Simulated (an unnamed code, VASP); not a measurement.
# How long does r²SCAN take for NbNSe?

The system is a crystal of composition NbNSe. A run at the r²SCAN level (6 atoms, 7×7×4 k mesh) finished in 17 s in the unnamed code, on 2 threads of an Arm Neoverse V1.

Cell: 6 atoms, space group P4/nmm, edges of 3.672, 3.672 and 6.378 Å, angles of 90°, 14.34 Å³ per atom. Single points with forces and stress, run with the unnamed code. Settings: a 7×7×4 k mesh; no spin polarisation. Each one ran with 2 threads of an Arm Neoverse V1.

| Method | Basis | Gap (eV) | Pressure (GPa) | Largest force (eV/Å) | Wall time | Notes |
| --- | --- | --- | --- | --- | --- | --- |
| PBE | PAW, 420 eV | none | −3.1 | 0.500 | 4.6 s | also fields on a grid |
| r²SCAN | PAW, 500 eV | none | −4.9 | 0.477 | 17 s | also DOS |

No ratio is drawn from the two times, since the runs differ in settings.

The starting cell is the same as above. Relaxation of cell and atoms, computed with VASP 6.6.1. Settings: plane waves to 660 eV with PAW (N, Nb_sv, Se); a 7×7×4 k mesh; no spin polarisation. Result: relaxed volume 14.01 Å³/atom, no gap.

The r²SCAN (unnamed code) run was launched with `dft run input.yaml --threads 2 --pin off --max-ram 5632MiB --backend cpu --events-out ev --progress --plain --runs-dir out`.

Each time is the wall time of a single run on a shared host, where other jobs can slow it. The times of the unnamed code are those of a development build of December 2026. Results belong to these settings; their convergence is not shown here.
